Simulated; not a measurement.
# AlN: results and run times by method

The system is a periodic cell of composition AlN. A run at the HSE06 level (288 atoms, 1×1×1 shifted k mesh) needed 6.8 min, on one NVIDIA GB300 GPU and 8 threads of an Arm Neoverse V2. Every run below took under ten minutes.

Cell: 288 atoms, space group P6_3mc, edges of 12.455, 16.180 and 14.951 Å, angles of 90°, 10.46 Å³ per atom. Single points with forces, populations and analysis of states, computed with an electronic-structure code. Settings: a 1×1×1 shifted k mesh; no spin polarisation; symmetry off.

| Method | Basis | Gap (eV) | Largest force (eV/Å) | Wall time | Hardware |
| --- | --- | --- | --- | --- | --- |
| PBE | PAW, 420 eV | 4.70 | 0.003 | 28 s | 1 × NVIDIA H100 + 2 threads, AMD EPYC 7R13 (Zen 3) |
| r²SCAN | PAW, 500 eV | 5.35 | 0.013 | 32 s | 1 × NVIDIA GB300 + 8 threads, Arm Neoverse V2 |
| HSE06 | PAW, 420 eV | 6.08 | 0.005 | 6.8 min | 1 × NVIDIA GB300 + 8 threads, Arm Neoverse V2 |

No ratio to PBE is drawn for r²SCAN or HSE06, since the runs differ in hardware or settings. From PBE to HSE06 the gap goes from 4.70 to 6.08 eV.

Each time is the wall time of a single run on a shared host, where other jobs can slow it. Other jobs may have used the GPU too. The times of the program are those of a development build of December 2026. Gaps are read on the k mesh, which can miss the band edges. Results belong to these settings; their convergence is not shown here.
